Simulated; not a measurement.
# BeAlSbHF: results and run times by method

BeAlSbHF (SMILES [BeH][Sb-][Al+][F]) has 5 atoms, and is taken here as neutral and with spin multiplicity 1. A run at the CCSD(T)/def2-TZVPP level (156 basis functions) took 37 s, on 1 thread of an Arm Neoverse V1. Every run below took under a minute.

Neighbour distances: Al–Sb 2.42 Å, Be–Sb 2.32 Å, Al–F 1.65 Å, Be–H 1.34 Å. Single points, run with an electronic-structure code. Settings: core potential. Hardware for each run: 1 thread of an Arm Neoverse V1.
- PBE0 (def2-TZVPD, 170 functions; also forces): 9.6 s; energy −597.77688 hartree, HOMO–LUMO gap 3.61 eV, dipole 1.02 D
- CCSD(T) (def2-TZVPP, 156 functions; 10 frozen orbitals): 37 s; energy −596.73414 hartree, correlation energy −0.76460 hartree

No ratio is drawn from the two times, since the runs differ in settings.

The CCSD(T)/def2-TZVPP run was launched with `dft run input.yaml --threads 1 --pin off --max-ram 2610MiB --events-out events.jsonl --progress --plain --runs-dir runs`.

Each time is the wall time of a single run on a host shared with other jobs, which makes it rough. The times of the program are those of a development build of December 2026. Unless noted, its times include a search for a lower state from other starts. Results belong to these settings; their convergence is not shown here.
